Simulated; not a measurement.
How long does CCSD(T) take for HfHOI3?

HfHOI3 has 6 atoms, and is taken here as neutral and with spin multiplicity 3, which need not be its ground state. A run at the CCSD(T)/def2-SVP level (129 basis functions) finished in 3.7 min, on 2 threads of an Intel Xeon 6975P-C (Granite Rapids). Every run below took under five minutes.

Neighbour distances: Hf–I 2.71 to 2.90 Å, I–I 3.20 Å, Hf–O 1.89 Å, O–H 0.96 Å. Single points, run with an electronic-structure code. Settings: unrestricted; core potential. Each run used 2 threads of an Intel Xeon 6975P-C (Granite Rapids).

Method   Basis                       Energy (hartree)  Correlation energy (hartree)  Wall time  Notes
MP2      def2-TZVPP (251 functions)  −1015.17528       −2.02417                      52 s       13 frozen orbitals
CCSD(T)  def2-SVP (129 functions)    −1013.79119       −0.78298                      3.7 min    13 frozen orbitals

No cost ratio is given, since the runs differ in settings.

The CCSD(T)/def2-SVP run was launched with:
    dft run input.yaml --threads 2 --pin off --max-ram 6090MiB --events-out events.jsonl --progress --plain --runs-dir runs

Each time is the wall time of a single run on a host shared with other jobs, which makes it rough. The program was a development build of December 2026, and later builds may differ in speed. Unless noted, its times include a search for a lower state from other starts. The results hold for the settings shown, and need not be converged.
